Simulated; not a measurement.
# The cost of calculations on CH4ClGe

CH4ClGe has 7 atoms, and is taken here with a charge of +1 and with spin multiplicity 1. A run at the CCSD(T)/def2-TZVPP level (177 basis functions) took 70 s, on 2 threads of an Arm Neoverse V1.

Neighbour distances: Ge–Cl 2.55 Å, C–Cl 1.62 Å, Ge–H 1.52 Å, Cl–H 1.41 Å. Single points, run with an electronic-structure code. Settings: def2-TZVPP (177 functions). Hardware for each run: 2 threads of an Arm Neoverse V1.
- PBE-D4: 2.7 s; energy −2576.59731 hartree
- r²SCAN-D4: 4.8 s; energy −2577.07864 hartree
- B3LYP-D4: 3.2 s; energy −2577.21584 hartree
- PBE0-D4: 3.2 s; energy −2576.67717 hartree, HOMO–LUMO gap 3.36 eV
- ωB97M-V: 11 s; energy −2576.96800 hartree
- CCSD(T) (15 frozen orbitals): 70 s; energy −2575.16338 hartree, correlation energy −0.66854 hartree

At the same numerical settings on the same kind of machine, r²SCAN-D4 took about 1.8 times as long as PBE-D4, ωB97M-V about 4.0 times and CCSD(T) about 26 times.

The CCSD(T) run was launched with `dft run in.yaml --threads 2 --pin off --events-out ev --progress --plain --max-ram 4352MiB`.

Each time is the wall time of a single run on a shared host, where other jobs can slow it. The times of the program are those of a development build of December 2026. Unless noted, its times include a search for a lower state from other starts. The results hold for the settings shown, and need not be converged.
